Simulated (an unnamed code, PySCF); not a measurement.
How long does PBE0 take for C4H11BO2?

C4H11BO2 has 18 atoms, and is taken here as neutral and with spin multiplicity 1. An NMR calculation at the PBE0/pcSseg-1 level (174 basis functions) needed 21 s in PySCF, on 1 thread of an Intel Xeon Platinum 8488C (Sapphire Rapids).

Neighbour distances include: C–O 1.42 to 1.43 Å, B–O 1.37 Å, C–C 1.53 to 1.54 Å, O–H 0.96 Å. No bond of normal length joins BH3O and C4H8O, which come within 1.97 Å. NMR calculations, run with PySCF 2.14.0 (with in-house routines). Settings: density fitting. Each run used 1 thread of an Intel Xeon Platinum 8488C (Sapphire Rapids).

Method  Basis                     Mean C shielding (ppm)  Mean H shielding (ppm)  HOMO–LUMO gap (eV)  Wall time  Notes
revPBE  MINI (46 functions)       172.7                   27.76                   6.99                7.4 s      also field gradients
PBE0    pcSseg-1 (174 functions)  138.0                   28.46                   9.42                21 s       continuum solvent, dichloromethane

No ratio is drawn from the two times, since the runs differ in settings.

Another geometry was used too. Neighbour distances include: C–O 1.41 to 1.42 Å, B–O 1.36 Å, C–C 1.53 to 1.54 Å, O–H 0.96 Å. No bond of normal length joins C4H8O and BH3O, which come within 2.07 Å. Single point, run with the unnamed code. Settings: def2-SVP (153 functions); no search from other starts. r²SCAN-D4 result: energy −333.91942 hartree.

The r²SCAN-D4/def2-SVP run was launched with:
    dft run input.yaml --threads 4 --pin off --max-ram 7830MiB --events-out events.jsonl --progress --plain --runs-dir runs

Times are wall-clock times, each measured once on a shared host, where other jobs can slow it. The unnamed code was a development build of December 2026. The results hold for the settings shown, and need not be converged.
